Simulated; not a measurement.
# How long does r²SCAN take for Ga3Sb?

The system is a crystal of composition Ga3Sb. A relaxation of cell and atoms at the r²SCAN level (4 atoms, 14×14×14 k mesh) took 7.1 min, on 1 thread of an Intel Xeon 6975P-C (Granite Rapids). Every run below took under ten minutes.

Starting cell: 4 atoms, space group I4/mmm, edges of 5.655 Å, angles of 135.1°, 135.1° and 65.3°, 22.19 Å³ per atom. Relaxations of cell and atoms, computed with an electronic-structure code. Settings: no spin polarisation.
- PBE (plane waves to 420 eV with PAW; 14×14×14 mesh): 7.5 min on 1 thread of an Intel Xeon Platinum 8259CL (Cascade Lake); relaxed volume 22.05 Å³/atom, no gap
- PBEsol (plane waves to 420 eV with PAW; 14×14×14 mesh): 4.0 min on 1 thread of an Intel Xeon Platinum 8259CL (Cascade Lake); relaxed volume 20.62 Å³/atom, no gap
- r²SCAN (plane waves to 500 eV with PAW; 14×14×14 mesh): 7.1 min on 1 thread of an Intel Xeon 6975P-C (Granite Rapids); relaxed volume 21.47 Å³/atom, no gap
- r²SCAN (plane waves to 500 eV with PAW; 16×16×16 mesh): 9.2 min on 1 thread of an Intel Xeon 6975P-C (Granite Rapids); relaxed volume 21.44 Å³/atom, no gap

No ratio to PBE is drawn for r²SCAN (14×14×14 mesh) or r²SCAN (16×16×16 mesh), since the runs differ in hardware and settings.

The r²SCAN (14×14×14 mesh) run was launched with `dft run input.yaml --threads 1 --pin off --max-ram 2560MiB --backend cpu --events-out ev --progress --plain --runs-dir out`.

Each time is the wall time of a single run on a host shared with other jobs, which makes it rough. The program was a development build of December 2026, and later builds may differ in speed. Results belong to these settings; their convergence is not shown here.
